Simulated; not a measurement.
# CH2LiSb at 2 levels of theory: results, times and hardware

CH2LiSb (SMILES [Li][Sb]=[CH2]) has 5 atoms, and is taken here as neutral and with spin multiplicity 1. A run at the r²SCAN-D4/def2-SVP level (59 basis functions) took 3.6 s, on 1 thread of an AMD EPYC (Zen 3).

Neighbour distances: C–Sb 1.98 Å, Li–Sb 2.60 Å, C–H 1.08 to 1.09 Å. Single points, run with an electronic-structure code. Each one ran with 1 thread of an AMD EPYC (Zen 3).
- r²SCAN-D4 (def2-SVP, 59 functions; no search from other starts; core potential): 3.6 s; energy −287.05707 hartree
- HF (STO-3G, 39 functions): 1.1 s; energy −6297.20807 hartree

No cost ratio is given, since the runs differ in settings.

The r²SCAN-D4/def2-SVP run was launched with `dft run input.yaml --threads 1 --pin off --max-ram 2610MiB --events-out events.jsonl --progress --plain --runs-dir runs`.

Times are wall-clock times, each measured once on a host shared with other jobs, which makes it rough. The program was a development build of December 2026, and later builds may differ in speed. Unless noted, its times include a search for a lower state from other starts. The results hold for the settings shown, and need not be converged.
